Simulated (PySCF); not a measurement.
# The cost of calculations on C10H10

C10H10 (SMILES C=Cc1ccc(C=C)cc1) has 20 atoms, and is taken here as neutral and with spin multiplicity 1. An NMR calculation at the PBE0/6-31G* level (160 basis functions) took 50 s in PySCF, on 1 thread of an AMD EPYC.

Neighbour distances: C–C 1.34 to 1.47 Å, C–H 1.09 to 1.10 Å. NMR calculations, computed with PySCF 2.14.0 (with in-house routines). Settings: density fitting. Hardware for each run: 1 thread of an AMD EPYC.
- PBE0 (6-31G*, 160 functions): 50 s; mean C shielding 71.6 ppm, mean H shielding 25.54 ppm, HOMO–LUMO gap 4.76 eV
- WP04 (pcSseg-1, 220 functions; continuum solvent, chloroform; also field gradients and fields on a grid): 1.8 min; mean C shielding 39.3 ppm, mean H shielding 25.10 ppm, HOMO–LUMO gap 3.86 eV

No cost ratio is given, since the runs differ in settings.

Each time is the wall time of a single run on a shared host, where other jobs can slow it. Results belong to these settings; their convergence is not shown here.
